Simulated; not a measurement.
What HF and r²SCAN cost for InGaH3F

InGaH3F (SMILES [F][Ga+][InH3-]) has 6 atoms, and is taken here as neutral and with spin multiplicity 1. A run at the r²SCAN-D4/def2-SVP level (87 basis functions) took 4.5 s, on 1 thread of an Arm Neoverse N1. Every run below took under ten seconds.

Neighbour distances: In–Ga 2.97 Å, Ga–F 1.79 Å, In–H 1.72 Å. Single points, computed with an electronic-structure code. Each run used 1 thread of an Arm Neoverse N1.

Method     Basis                    Energy (hartree)  HOMO–LUMO gap (eV)  Wall time  Notes
r²SCAN-D4  def2-SVP (87 functions)  −2216.32456       3.76                4.5 s      no search from other starts; core potential
HF         STO-3G (53 functions)    −7683.47516       –                   3.6 s

No ratio is drawn from the two times, since the runs differ in settings.

The r²SCAN-D4/def2-SVP run was launched with:
    dft run input.yaml --threads 1 --pin off --max-ram 2610MiB --events-out events.jsonl --progress --plain --runs-dir runs

Times are wall-clock times, each measured once on a host shared with other jobs, which makes it rough. The times of the program are those of a development build of December 2026. Unless noted, its times include a search for a lower state from other starts. Results belong to these settings; their convergence is not shown here.
